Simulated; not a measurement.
# Timings for CF3HfNO: LDA, CCSD(T) and more

CF3HfNO (SMILES O=C=[N][Hf]([F])([F])[F]) has 7 atoms, and is taken here as neutral and with spin multiplicity 1. A run at the CCSD(T)/def2-TZVPP level (242 basis functions) finished in 12 min, on 4 threads of an AMD EPYC.

Neighbour distances: Hf–F 1.90 Å, Hf–N 2.02 Å, C–O 1.16 Å, C–N 1.20 Å. Single points, run with an electronic-structure code. Settings: core potential. Hardware for each run: 4 threads of an AMD EPYC.

| Method | Basis | Energy (hartree) | Correlation energy (hartree) | HOMO–LUMO gap (eV) | Dipole (D) | Wall time | Notes |
| --- | --- | --- | --- | --- | --- | --- | --- |
| LDA | def2-TZVPP (242 functions) | −512.87118 | – | 5.76 | – | 3.1 s |  |
| revPBE-D4 | def2-TZVPP (242 functions) | −516.09818 | – | 5.86 | – | 4.4 s |  |
| B97M-V | def2-TZVPP (242 functions) | −516.05458 | – | 6.46 | – | 15 s |  |
| r²SCAN-D4 | def2-TZVPP (242 functions) | −516.00680 | – | 6.38 | 0.39 | 9.6 s | also forces |
| HSE06-D4 | def2-TZVPP (242 functions) | −515.67824 | – | 7.34 | – | 8.0 s |  |
| LC-ωPBE | def2-TZVPP (242 functions) | −515.92361 | – | 13.10 | – | 6.0 s |  |
| PBE0-D4 | def2-TZVPP (242 functions) | −515.69906 | – | 8.12 | – | 7.0 s |  |
| PBE-QIDH | def2-TZVPP (242 functions) | −515.55250 | – | – | – | 13 s | 6 frozen orbitals |
| MP2 | def2-QZVPP (423 functions) | −515.34495 | −1.78719 | – | – | 34 s | 6 frozen orbitals |
| RPA@PBE | def2-TZVPP (242 functions) | −515.82314 | −2.39927 | – | – | 16 s | 6 frozen orbitals |
| CCSD(T) | def2-TZVPP (242 functions) | −515.20715 | −1.67113 | – | – | 12 min | 6 frozen orbitals |

With matching settings and hardware, PBE-QIDH/def2-TZVPP took about 4.2 times as long as LDA/def2-TZVPP, RPA@PBE/def2-TZVPP about 5.1 times and CCSD(T)/def2-TZVPP about 240 times. No ratio to LDA/def2-TZVPP is drawn for r²SCAN-D4/def2-TZVPP or MP2/def2-QZVPP, since the runs differ in settings.

The CCSD(T)/def2-TZVPP run was launched with `dft run in.yaml --threads 4 --pin off --events-out ev --progress --plain --max-ram 10444MiB`.

Times are wall-clock times, each measured once on a shared host, where other jobs can slow it. The program was a development build of December 2026, and later builds may differ in speed. Unless noted, its times include a search for a lower state from other starts. Results belong to these settings; their convergence is not shown here.
